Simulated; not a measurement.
# SnNH4 at 6 levels of theory: results, times and hardware

SnNH4 has 6 atoms, and is taken here with a charge of +1 and with spin multiplicity 1. A run at the CCSD(T)/def2-TZVPP level (137 basis functions) took 19 s, on 2 threads of an Arm Neoverse V2. Every run below took under a minute.

Neighbour distances: Sn–N 1.83 Å, Sn–H 1.67 Å, N–H 1.02 Å, H–H 0.76 Å. No bond of normal length joins SnNH2 and H2, which come within 2.55 Å. Single points, computed with an electronic-structure code. Settings: def2-TZVPP (137 functions); core potential. Each one ran with 2 threads of an Arm Neoverse V2.

| Method | Energy (hartree) | Correlation energy (hartree) | HOMO–LUMO gap (eV) | Wall time | Notes |
| --- | --- | --- | --- | --- | --- |
| PBE-D4 | −271.01573 | – | – | 1.1 s |  |
| r²SCAN-D4 | −271.12648 | – | – | 2.1 s |  |
| B3LYP-D4 | −271.16108 | – | – | 1.4 s |  |
| PBE0-D4 | −271.01290 | – | 4.90 | 1.4 s |  |
| ωB97M-V | −270.98832 | – | – | 5.0 s |  |
| CCSD(T) | −270.33154 | −0.58857 | – | 19 s | 5 frozen orbitals |

On like hardware and at like settings, r²SCAN-D4 took about 2.0 times as long as PBE-D4, ωB97M-V about 4.5 times and CCSD(T) about 17 times.

The CCSD(T) run was launched with `dft run in.yaml --threads 2 --pin off --events-out ev --progress --plain --max-ram 4352MiB`.

Each time is the wall time of a single run on a host shared with other jobs, which makes it rough. The times of the program are those of a development build of December 2026. Unless noted, its times include a search for a lower state from other starts. Results belong to these settings; their convergence is not shown here.
